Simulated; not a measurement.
# The cost of calculations on C10H2

C10H2 (SMILES C#CC#CC#CC#CC#C) has 12 atoms, and is taken here as neutral and with spin multiplicity 1. A run at the B2PLYP/def2-TZVPP level finished in 12 s, on 8 threads of an AMD EPYC 7R43 (Zen 3). Every run below took under a minute.

Neighbour distances: C–C 1.21 to 1.35 Å, C–H 1.06 Å. Single points, run with an electronic-structure code. Settings: def2-TZVPP. Each one ran with 8 threads of an AMD EPYC 7R43 (Zen 3).

| Method | Energy (hartree) | Wall time | Notes |
| --- | --- | --- | --- |
| LDA | −378.60217 | 2.4 s |  |
| PBE-D4 | −381.63859 | 3.7 s |  |
| r²SCAN-D4 | −381.88203 | 4.9 s |  |
| B3LYP-D4 | −382.12944 | 3.9 s |  |
| PBE0-D4 | −381.62950 | 5.9 s |  |
| ωB97M-V | −381.95589 | 9.1 s |  |
| B2PLYP | −381.78596 | 12 s | 10 frozen orbitals |

At the same numerical settings on the same kind of machine, r²SCAN-D4 took about 1.3 times as long as PBE-D4, ωB97M-V about 2.4 times and B2PLYP about 3.4 times.

The B2PLYP run was launched with `dft run input.yaml --threads 8 --pin off --max-ram 22528MiB --backend cpu --events-out ev --progress --plain --runs-dir out`.

Each time is the wall time of a single run on a shared host, where other jobs can slow it. The times of the program are those of a development build of December 2026. Unless noted, its times include a search for a lower state from other starts. The results hold for the settings shown, and need not be converged.
